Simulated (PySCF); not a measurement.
# C7H6N: results and run times by method

C7H6N (SMILES CC#Cc1cc[n-]c1) has 14 atoms, and is taken here with a charge of −1 and with spin multiplicity 1. An NMR calculation at the PBE0/6-31G level (84 basis functions) took 7.5 s in PySCF, on 1 thread of an Arm Neoverse V1. Every run below took under a minute.

Neighbour distances: C–N 1.34 to 1.35 Å, C–C 1.21 to 1.45 Å, C–H 1.08 to 1.10 Å. NMR calculations, computed with PySCF 2.14.0 (with in-house routines). Settings: density fitting.

| Method | Basis | Mean C shielding (ppm) | Mean H shielding (ppm) | HOMO–LUMO gap (eV) | Wall time | Hardware | Notes |
| --- | --- | --- | --- | --- | --- | --- | --- |
| OLYP | IGLO-II (212 functions) | 97.4 | 27.72 | 3.17 | 30 s | 1 thread, Arm Neoverse V2 | also field gradients and a triplet excitation |
| PBE0 | 6-31G (84 functions) | 113.7 | 28.64 | 6.31 | 7.5 s | 1 thread, Arm Neoverse V1 | continuum solvent, acetone |

No cost ratio is given, since the runs differ in hardware and settings.

Each time is the wall time of a single run on a shared host, where other jobs can slow it. Results belong to these settings; their convergence is not shown here.
